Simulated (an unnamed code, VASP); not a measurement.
# GdN at 5 levels of theory: results, times and hardware

The system is a crystal of composition GdN. A run at the B3LYP level (2 atoms, 6×6×6 k mesh) took 22 s in the unnamed code, on 4 threads of an Arm Neoverse V1, building on an earlier run.

Cell: 2 atoms, space group Fm-3m, edges of 3.535 Å, angles of 60°, 15.62 Å³ per atom. Single points with forces, stress and populations, run with the unnamed code.

| Method | Basis | k mesh | Gap (eV) | Pressure (GPa) | Net moment (μB) | Wall time | Hardware | Notes |
| --- | --- | --- | --- | --- | --- | --- | --- | --- |
| PBE+U | PAW, 420 eV | 10×10×10 | none | 3.3 | – | 1.9 s | 4 threads, AMD EPYC 9R45 (Zen 5) | U = 6 eV on Gd; no spin polarisation |
| r²SCAN+U | PAW, 500 eV | 7×7×7 | none | −1.4 | 7.00 | 3.5 s | 2 threads, Intel Xeon 6975P-C (Granite Rapids) | U = 3 eV on Gd; spin-polarised |
| B3LYP | PAW, 420 eV | 6×6×6 | 0.60 | 2.5 | 7.00 | 22 s | 4 threads, Arm Neoverse V1 | spin-polarised; started from an earlier run; also DOS |
| PBE0 | PAW, 420 eV | 6×6×6 | 0.67 | −1.8 | 7.00 | 39 s | 4 threads, Arm Neoverse V1 | spin-polarised; started from an earlier run; also DOS |

No ratio to PBE+U is drawn for r²SCAN+U, B3LYP or PBE0, since the runs differ in hardware and settings.

Starting cell: 4 atoms, space group Fm-3m, edges of 3.487, 3.487 and 4.932 Å, angles of 90°, 15.00 Å³ per atom. Relaxation of cell and atoms, computed with VASP 6.6.1. Further output: populations. Settings: plane waves to 800 eV with PAW (Gd, N); a 7×7×5 k mesh; spin-polarised; r²SCAN. Result: relaxed volume 15.39 Å³/atom, no gap, net moment 14.00 μB.

The B3LYP run was launched with `dft run input.yaml --threads 4 --pin off --max-ram 6144MiB --backend cpu --events-out ev --progress --plain --runs-dir out`.

Times are wall-clock times, each measured once on a host shared with other jobs, which makes it rough. The times of the unnamed code are those of a development build of December 2026. With spin, its times can include a search for a lower state. Gaps are read on the k mesh, which can miss the band edges. The results hold for the settings shown, and need not be converged.
